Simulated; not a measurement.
VCr2C2: results and run times by method

The system is a crystal of composition VCr2C2. A run at the r²SCAN level (10 atoms, 14×14×6 k mesh) finished in 88 s, on 2 threads of an Arm Neoverse V1. Every run below took under five minutes.

Cell: 10 atoms, space group Cmcm, edges of 4.856, 4.856 and 6.999 Å, angles of 90°, 90° and 145.8°, 9.27 Å³ per atom. Single points with forces and stress, run with an electronic-structure code. Settings: a 14×14×6 k mesh; no spin polarisation. Each one ran with 2 threads of an Arm Neoverse V1.

Method  Basis        Gap (eV)  Pressure (GPa)  Largest force (eV/Å)  Wall time  Notes
PBE     PAW, 420 eV  none      −1.4            0.292                 47 s       also populations
r²SCAN  PAW, 500 eV  none      −5.5            0.298                 88 s

No cost ratio is given, since the runs differ in settings.

The r²SCAN run was launched with:
    dft run input.yaml --threads 2 --pin off --max-ram 5120MiB --backend cpu --events-out ev --progress --plain --runs-dir out

Each time is the wall time of a single run on a host shared with other jobs, which makes it rough. The program was a development build of December 2026, and later builds may differ in speed. The results hold for the settings shown, and need not be converged.
